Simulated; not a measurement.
# WH2Cl2F4: results and run times by method

WH2Cl2F4 has 9 atoms, and is taken here as neutral and with spin multiplicity 1. A geometry optimisation at the B3LYP-D4/def2-SVP level (134 basis functions) took 87 s, on 4 threads of an Arm Neoverse V2. Every run below took under five minutes.

Neighbour distances at the start: W–Cl 2.31 Å, W–F 1.86 to 1.87 Å, W–H 1.71 Å, Cl–H 1.33 Å. No bond of normal length joins WHClF4 and HCl, which come within 1.87 Å. Geometry optimisation, run with an electronic-structure code. Settings: def2-SVP (134 functions); core potential. B3LYP-D4 took 87 s on 4 threads of an Arm Neoverse V2. Result: energy −1387.72224 hartree, dipole 1.58 D.

Neighbour distances at the start: W–Cl 2.30 Å, W–F 1.87 Å, W–H 1.70 Å, Cl–H 1.34 Å. No bond of normal length joins WHClF4 and HCl, which come within 2.12 Å. Geometry optimisation, computed with an electronic-structure code. Settings: def2-SVP (134 functions); core potential. PBE-D4 took 18 s on 4 threads of an Arm Neoverse V1. Result: energy −1386.98314 hartree, dipole 1.40 D.

The B3LYP-D4 run was launched with `dft run input.yaml --threads 4 --pin off --max-ram 5120MiB --backend cpu --events-out ev --progress --plain --runs-dir out`.

Times are wall-clock times, each measured once on a host shared with other jobs, which makes it rough. The program was a development build of December 2026, and later builds may differ in speed. Unless noted, its times include a search for a lower state from other starts. Results belong to these settings; their convergence is not shown here.
